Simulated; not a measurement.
# Timings for C4H6: B97M-V and B3LYP

C4H6 (SMILES C#CCC) has 10 atoms, and is taken here as neutral and with spin multiplicity 3, which need not be its ground state. A run at the B3LYP-D4/def2-TZVP level (160 basis functions) needed 17 s, on 4 threads of an Intel Xeon Platinum 8259CL (Cascade Lake).

Neighbour distances: C–C 1.20 to 1.53 Å, C–H 1.06 to 1.09 Å. Single point with forces, computed with an electronic-structure code. Settings: def2-TZVP (160 functions); unrestricted. B3LYP-D4 took 17 s on 4 threads of an Intel Xeon Platinum 8259CL (Cascade Lake). Result: energy −155.83105 hartree, dipole 0.47 D.

Another geometry was used too. Neighbour distances: C–C 1.20 to 1.53 Å, C–H 1.06 to 1.10 Å. Single point with forces, run with an electronic-structure code. Settings: 6-31++G** (108 functions); unrestricted. B97M-V took 6.9 min on 2 threads of an Intel Xeon 6975P-C (Granite Rapids). Result: energy −155.77208 hartree, dipole 0.81 D.

The B3LYP-D4/def2-TZVP run was launched with `dft run input.yaml --threads 4 --pin off --max-ram 11264MiB --backend cpu --events-out ev --progress --plain --runs-dir out`.

Times are wall-clock times, each measured once on a shared host, where other jobs can slow it. The program was a development build of December 2026, and later builds may differ in speed. Unless noted, its times include a search for a lower state from other starts. Results belong to these settings; their convergence is not shown here.
